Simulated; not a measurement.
How long does r²SCAN take for IrAs?

The system is a crystal of composition IrAs. A run at the r²SCAN level (2 atoms, 12×12×12 k mesh) needed 3.4 s, on 2 threads of an Arm Neoverse V2. Every run below took under ten seconds.

Cell: 2 atoms, space group Fm-3m, edges of 3.636 Å, angles of 60°, 16.99 Å³ per atom. Single points with forces and stress, computed with an electronic-structure code. Settings: no spin polarisation. Hardware for each run: 2 threads of an Arm Neoverse V2.

Method  Basis        k mesh    Gap (eV)  Pressure (GPa)  Wall time
PBE     PAW, 420 eV  8×8×8     none      0.0             0.59 s
r²SCAN  PAW, 500 eV  12×12×12  none      −4.6            3.4 s

No ratio is drawn from the two times, since the runs differ in settings.

The r²SCAN run was launched with:
    dft run input.yaml --threads 2 --pin off --max-ram 2662MiB --backend cpu --events-out ev --progress --plain --runs-dir out

Times are wall-clock times, each measured once on a host shared with other jobs, which makes it rough. The times of the program are those of a development build of December 2026. The results hold for the settings shown, and need not be converged.
